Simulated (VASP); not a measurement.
# Timings for Ca2F4: PBE and r²SCAN

The system is a slab of composition Ca2F4. A run at the r²SCAN-D3(BJ) level (6 atoms, 6×6×1 k mesh) took 26 min in VASP, with 1 MPI rank on an Intel Xeon.

Cell: 6 atoms, edges of 3.592, 3.592 and 40.302 Å, angles of 90°, 90° and 120°. Single point with forces, stress and fields on a grid, run with VASP 6.6.1. Settings: plane waves to 520 eV with PAW (Ca_sv, F); a 6×6×1 k mesh; no spin polarisation. PBE-D3(BJ) took 4.1 min with 1 MPI rank on an AMD EPYC (Zen 5). Result: gap 6.77 eV, largest force 0.036 eV/Å.

Cell: 6 atoms, edges of 3.592, 3.592 and 40.302 Å, angles of 90°, 90° and 120°. Its atoms' positions may differ from those above. Single point with forces and stress, computed with VASP 6.6.1. Settings: plane waves to 580 eV with PAW (Ca_sv, F); a 6×6×1 k mesh; no spin polarisation. r²SCAN-D3(BJ) took 26 min with 1 MPI rank on an Intel Xeon. Result: gap 7.51 eV, largest force 0.201 eV/Å.

The time of r²SCAN-D3(BJ) includes a first step with PBE, which took 7.5 min.

Each step of the r²SCAN-D3(BJ) run was launched with `mpirun -np 1 vasp_std > vasp.out`.

Each time is the wall time of a single run on a shared host, where other jobs can slow it. Gaps lie between the cell's highest filled and lowest empty level on the k mesh. The results hold for the settings shown, and need not be converged.
